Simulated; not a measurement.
# What PBE and r²SCAN cost for Li2ScS2

The system is a crystal of composition Li2ScS2. A run at the r²SCAN level (5 atoms, 12×12×12 k mesh) took 34 s, on 1 thread of an Intel Xeon Platinum 8375C (Ice Lake).

Cell: 5 atoms, space group R-3m, edges of 9.233 Å, angles of 23°, 21.07 Å³ per atom. Single points with forces and stress, run with an electronic-structure code. Settings: a 12×12×12 k mesh; no spin polarisation. Each run used 1 thread of an Intel Xeon Platinum 8375C (Ice Lake).
- PBE (plane waves to 420 eV with PAW; also bands on a path, DOS, Bader charges, populations and fields on a grid): 85 s; no gap, pressure 0.0 GPa, largest force 0.000 eV/Å
- r²SCAN (plane waves to 500 eV with PAW): 34 s; no gap, pressure −0.2 GPa, largest force 0.146 eV/Å

No ratio is drawn from the two times, since the runs differ in settings.

The r²SCAN run was launched with `dft run input.yaml --threads 1 --pin off --max-ram 2560MiB --backend cpu --events-out ev --progress --plain --runs-dir out`.

Times are wall-clock times, each measured once on a host shared with other jobs, which makes it rough. The times of the program are those of a development build of December 2026. The results hold for the settings shown, and need not be converged.
